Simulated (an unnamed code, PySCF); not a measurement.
# What r²SCAN and CCSD(T) cost for C4H7NOSSi

C4H7NOSSi (SMILES COc1nc([SiH3])cs1) has 15 atoms, and is taken here as neutral and with spin multiplicity 1. A run at the CCSD(T)/def2-SVP level (155 basis functions) needed 3.2 min in the unnamed code, on 2 threads of an AMD EPYC (Zen 3).

Neighbour distances include: C–S 1.74 to 1.76 Å, Si–C 1.88 Å, C–O 1.33 to 1.43 Å, C–N 1.29 to 1.39 Å. Single points, computed with the unnamed code. Hardware for each run: 2 threads of an AMD EPYC (Zen 3).
- MP2 (def2-TZVPP, 368 functions; 16 frozen orbitals): 88 s; energy −972.80106 hartree, correlation energy −1.37191 hartree
- CCSD(T) (def2-SVP, 155 functions; 16 frozen orbitals): 3.2 min; energy −972.06674 hartree, correlation energy −1.20739 hartree

No ratio is drawn from the two times, since the runs differ in settings.

Another geometry was used too. Neighbour distances include: C–S 1.73 to 1.78 Å, Si–C 1.88 Å, C–O 1.32 to 1.41 Å, C–N 1.28 to 1.37 Å. NMR calculation, computed with PySCF 2.14.0 (with in-house routines). Settings: pcSseg-1 (185 functions); density fitting; PBE0. Result: mean C shielding 57.8 ppm, mean H shielding 27.10 ppm, HOMO–LUMO gap 6.26 eV.

Another geometry was used too. Neighbour distances include: C–S 1.73 to 1.76 Å, Si–C 1.88 Å, C–O 1.33 to 1.42 Å, C–N 1.28 to 1.37 Å. Single point, computed with the unnamed code. Settings: def2-SVP (155 functions); no search from other starts. r²SCAN-D4 took 9.3 s on 2 threads of an AMD EPYC (Zen 3). Result: energy −973.64009 hartree, HOMO–LUMO gap 4.60 eV.

The CCSD(T)/def2-SVP run was launched with `dft run input.yaml --threads 2 --pin off --max-ram 5220MiB --events-out events.jsonl --progress --plain --runs-dir runs`.

Each time is the wall time of a single run on a shared host, where other jobs can slow it. The times of the unnamed code are those of a development build of December 2026. Unless noted, its times include a search for a lower state from other starts. Results belong to these settings; their convergence is not shown here.
